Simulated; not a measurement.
# Timings for ZnGa2Te4: PBEsol and r²SCAN

The system is a crystal of composition ZnGa2Te4. A relaxation of cell and atoms at the r²SCAN+rVV10 level (7 atoms, 6×6×6 k mesh) took 3.0 min, on 2 threads of an AMD EPYC 7R13 (Zen 3).

Starting cell: 7 atoms, space group I422, edges of 6.317 Å, angles of 105.9°, 105.9° and 116.8°, 27.38 Å³ per atom. Relaxation of cell and atoms, run with an electronic-structure code. Settings: plane waves to 500 eV with PAW; a 6×6×6 k mesh; no spin polarisation. r²SCAN+rVV10 took 3.0 min on 2 threads of an AMD EPYC 7R13 (Zen 3). Result: relaxed volume 28.68 Å³/atom, no gap.

Starting cell: 14 atoms, space group P1, edges of 12.591, 6.334 and 6.287 Å, angles of 105.6°, 105.9° and 116.5°, 27.48 Å³ per atom. Relaxation of cell and atoms, computed with an electronic-structure code. Settings: plane waves to 420 eV with PAW; a 4×4×4 k mesh; no spin polarisation. PBEsol took 6.2 min on one NVIDIA H100 GPU and 2 threads of an AMD EPYC 7R13 (Zen 3). Result: relaxed volume 29.41 Å³/atom, no gap.

The r²SCAN+rVV10 run was launched with `dft run input.yaml --threads 2 --pin off --max-ram 29491MiB --backend cpu --events-out ev --progress --plain --runs-dir out`.

Each time is the wall time of a single run on a shared host, where other jobs can slow it. Other jobs may have used the GPU too. The program was a development build of December 2026, and later builds may differ in speed. Results belong to these settings; their convergence is not shown here.
